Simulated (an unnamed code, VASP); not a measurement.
# Timings for V16Al6As6: r²SCAN

The system is an interface cell of composition V16Al6As6. A relaxation of the atoms at the r²SCAN+rVV10 level (28 atoms, 10×8×1 k mesh) finished in 7.6 min in the unnamed code, on 6 threads of an AMD EPYC 9R45 (Zen 5).

Starting cell: 28 atoms, edges of 4.004, 5.663 and 31.321 Å, angles of 90°. Relaxation of the atoms, run with the unnamed code. Further output: fields on a grid. Settings: plane waves to 500 eV with PAW (an earlier set); a 10×8×1 k mesh; no spin polarisation. r²SCAN+rVV10 took 7.6 min on 6 threads of an AMD EPYC 9R45 (Zen 5). Result: no gap.

Another structure of this composition: 28 atoms, edges of 4.012, 5.674 and 31.301 Å, angles of 90°. Single point with forces and stress, computed with VASP 6.6.1. Settings: plane waves to 400 eV with PAW (Al, As, V_sv); an 8×6×1 k mesh; no spin polarisation; PBEsol. Result: no gap, largest force 0.047 eV/Å.

The r²SCAN+rVV10 run was launched with `dft run input.yaml --threads 6 --pin off --max-ram 17408MiB --backend cpu --events-out ev --progress --plain --runs-dir out`.

Times are wall-clock times, each measured once on a host shared with other jobs, which makes it rough. The times of the unnamed code are those of a development build of December 2026. The results hold for the settings shown, and need not be converged.
